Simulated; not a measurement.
# How long does HSE06 take for W24Se47Cl?

The system is a supercell of composition W24Se47Cl. A run at the HSE06 level (72 atoms, 1×1×1 shifted k mesh) finished in 2.0 min, on one NVIDIA H100 GPU and 4 threads of an AMD EPYC 7R13 (Zen 3), building on an earlier run.

Cell: 72 atoms, edges of 11.258, 11.258 and 12.826 Å, angles of 90°, 90° and 120°, 19.55 Å³ per atom. Single points with forces, run with an electronic-structure code. Settings: spin-polarised; total moment held. Each run used one NVIDIA H100 GPU and 4 threads of an AMD EPYC 7R13 (Zen 3).
- PBE (plane waves to 420 eV with PAW (an earlier set); 2×2×2 shifted mesh; started from an earlier run; also populations, field gradients and analysis of states): 49 s; no gap, largest force 0.182 eV/Å, net moment 1.00 μB
- r²SCAN (plane waves to 500 eV with PAW (an earlier set); 2×2×2 shifted mesh): 34 s; no gap, largest force 0.401 eV/Å, net moment 1.00 μB
- HSE06 (plane waves to 420 eV with PAW (an earlier set); 1×1×1 shifted mesh; started from an earlier run; also populations, field gradients and analysis of states): 2.0 min; largest force 0.565 eV/Å

No ratio to PBE is drawn for r²SCAN or HSE06, since the runs differ in settings. At one k point in this cell, the results of HSE06 may be off.

Times are wall-clock times, each measured once on a shared host, where other jobs can slow it. Other jobs may have used the GPU too. The program was a development build of December 2026, and later builds may differ in speed. With spin, its times can include a search for a lower state. The results hold for the settings shown, and need not be converged.
